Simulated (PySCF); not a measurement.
# The cost of calculations on Yb2OCl2

Yb2OCl2 has 5 atoms, and is taken here as neutral and with spin multiplicity 1. A run at the B3LYP level (112 basis functions) took 6.8 s in PySCF, on 2 threads of an Arm Neoverse V2, building on an earlier run.

Neighbour distances: Yb–Yb 4.29 Å, Yb–Cl 2.63 Å, Yb–O 2.15 Å. Single points with forces, computed with PySCF 2.14.0. Settings: Yb lcecp-0-SVP with ECP60, O def2-SVP, Cl def2-SVP (112 functions); density fitting; 14 f electrons in the core, outside the multiplicity; started from an earlier run. Each one ran with 2 threads of an Arm Neoverse V2.
- BLYP: 7.0 s; energy −1061.43606 hartree, HOMO–LUMO gap 2.27 eV
- B3LYP: 6.8 s; energy −1061.55372 hartree, HOMO–LUMO gap 3.90 eV
- PBE0: 6.9 s; energy −1061.09226 hartree, HOMO–LUMO gap 4.48 eV
- TPSSh: 9.2 s; energy −1061.52845 hartree, HOMO–LUMO gap 3.53 eV

No ratio to BLYP is drawn for B3LYP, PBE0 or TPSSh, because of a start from an earlier run.

The B3LYP run was launched with `OMP_NUM_THREADS=2 python run.py`.

Each time is the wall time of a single run on a host shared with other jobs, which makes it rough. Results belong to these settings; their convergence is not shown here.
